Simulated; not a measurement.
# The cost of calculations on CdZnS2

The system is a crystal of composition CdZnS2. A run at the HSE06 level (16 atoms, 2×2×2 k mesh) took 4.8 min, on 8 threads of an Intel Xeon at 2.7 GHz. Every run below took under five minutes.

Cell: 16 atoms, space group Cm, edges of 6.825, 6.885 and 7.851 Å, angles of 90°, 106.7° and 99.2°, 21.77 Å³ per atom. Single points with forces, stress and bands on a path, computed with an electronic-structure code. Settings: plane waves to 420 eV with PAW; no spin polarisation.

| Method | k mesh | Gap (eV) | Pressure (GPa) | Largest force (eV/Å) | Wall time | Hardware |
| --- | --- | --- | --- | --- | --- | --- |
| PBEsol | 4×4×4 | 1.38 | 0.0 | 0.003 | 77 s | 4 threads, Intel Xeon at 2.7 GHz |
| HSE06 | 2×2×2 | 2.64 | 2.5 | 0.071 | 4.8 min | 8 threads, Intel Xeon at 2.7 GHz |

No cost ratio is given, since the runs differ in hardware and settings.

The HSE06 run was launched with `dft run input.yaml --threads 8 --pin off --max-ram 20480MiB --backend cpu --events-out ev --progress --plain --runs-dir out`.

Times are wall-clock times, each measured once on a shared host, where other jobs can slow it. The times of the program are those of a development build of December 2026. Gaps are read on the k mesh, which can miss the band edges. The results hold for the settings shown, and need not be converged.
